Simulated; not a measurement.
# What PBE and CCSD(T) cost for CH5AlBF

CH5AlBF (SMILES [CH3][AlH][BH]F) has 9 atoms, and is taken here as neutral and with spin multiplicity 1. A run at the CCSD(T)/def2-TZVPP level (205 basis functions) needed 22 s, on 2 threads of an Intel Xeon 6975P-C (Granite Rapids). Every run below took under a minute.

Neighbour distances include: Al–C 1.96 Å, Al–B 2.16 Å, B–F 1.33 Å, Al–H 1.60 Å. Single points, run with an electronic-structure code. Settings: def2-TZVPP (205 functions). Hardware for each run: 2 threads of an Intel Xeon 6975P-C (Granite Rapids).

| Method | Energy (hartree) | Correlation energy (hartree) | HOMO–LUMO gap (eV) | Wall time | Notes |
| --- | --- | --- | --- | --- | --- |
| PBE-D4 | −407.99129 | – | – | 1.4 s |  |
| r²SCAN-D4 | −408.21189 | – | – | 2.0 s |  |
| B3LYP-D4 | −408.37101 | – | – | 1.4 s |  |
| PBE0-D4 | −408.03004 | – | 5.53 | 1.7 s |  |
| ωB97M-V | −408.24103 | – | – | 4.5 s |  |
| CCSD(T) | −407.58014 | −0.66184 | – | 22 s | 8 frozen orbitals |

With matching settings and hardware, r²SCAN-D4 took about 1.4 times as long as PBE-D4, ωB97M-V about 3.2 times and CCSD(T) about 16 times.

The CCSD(T) run was launched with `dft run in.yaml --threads 2 --pin off --events-out ev --progress --plain --max-ram 4352MiB`.

Each time is the wall time of a single run on a shared host, where other jobs can slow it. The times of the program are those of a development build of December 2026. Unless noted, its times include a search for a lower state from other starts. The results hold for the settings shown, and need not be converged.
